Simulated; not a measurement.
What r²SCAN and CCSD(T) cost for C4H5FO2S

C4H5FO2S (SMILES O=COC=CSCF) has 13 atoms, and is taken here as neutral and with spin multiplicity 1. A run at the CCSD(T)/def2-SVP level (141 basis functions) needed 43 s, on 4 threads of an Arm Neoverse V1. Every run below took under a minute.

Neighbour distances include: C–S 1.75 to 1.81 Å, C–F 1.37 Å, C–O 1.20 to 1.38 Å, C–C 1.34 Å. Single points, computed with an electronic-structure code. Hardware for each run: 4 threads of an Arm Neoverse V1.

Method   Basis                       Energy (hartree)  Correlation energy (hartree)  Wall time  Notes
MP2      def2-TZVPP (329 functions)  −802.74333        −1.52295                      11 s       12 frozen orbitals
CCSD(T)  def2-SVP (141 functions)    −801.88761        −1.29229                      43 s       12 frozen orbitals

No ratio is drawn from the two times, since the runs differ in settings.

Another geometry was used too. Neighbour distances include: C–S 1.75 to 1.82 Å, C–F 1.36 Å, C–O 1.19 to 1.38 Å, C–C 1.33 Å. Single point, computed with an electronic-structure code. Settings: def2-SVP (141 functions); no search from other starts. r²SCAN-D4 took 2.0 s on 4 threads of an Arm Neoverse V1. Result: energy −803.21631 hartree.

The CCSD(T)/def2-SVP run was launched with:
    dft run input.yaml --threads 4 --pin off --max-ram 7830MiB --events-out events.jsonl --progress --plain --runs-dir runs

Times are wall-clock times, each measured once on a host shared with other jobs, which makes it rough. The times of the program are those of a development build of December 2026. Unless noted, its times include a search for a lower state from other starts. Results belong to these settings; their convergence is not shown here.
